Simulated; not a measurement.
Timings for C2H4GaNaO: r²SCAN and PBE0

C2H4GaNaO has 9 atoms, and is taken here as neutral and with spin multiplicity 3, which need not be its ground state. A run at the PBE0/def2-TZVPD level (239 basis functions) finished in 15 s, on 2 threads of an AMD EPYC 9R45 (Zen 5). Every run below took under a minute.

Neighbour distances include: Na–Ga 3.15 Å, Ga–O 1.98 Å, Ga–C 2.17 Å, Na–O 2.07 Å. Single point, run with an electronic-structure code. Settings: def2-TZVPD (239 functions); unrestricted. PBE0 took 15 s on 2 threads of an AMD EPYC 9R45 (Zen 5). Result: energy −2240.46522 hartree.

Another geometry was used too. Neighbour distances include: Na–Ga 2.79 Å, Ga–O 1.96 Å, Ga–C 2.25 Å, Na–O 1.92 Å. Single point, run with an electronic-structure code. Settings: def2-SVP (109 functions); unrestricted; no search from other starts. r²SCAN-D4 took 2.5 s on 2 threads of an AMD EPYC 9R45 (Zen 5). Result: energy −2240.38482 hartree.

The PBE0/def2-TZVPD run was launched with:
    dft run input.yaml --threads 2 --pin off --max-ram 4350MiB --events-out events.jsonl --progress --plain --runs-dir runs

Times are wall-clock times, each measured once on a shared host, where other jobs can slow it. The times of the program are those of a development build of December 2026. Unless noted, its times include a search for a lower state from other starts. The results hold for the settings shown, and need not be converged.
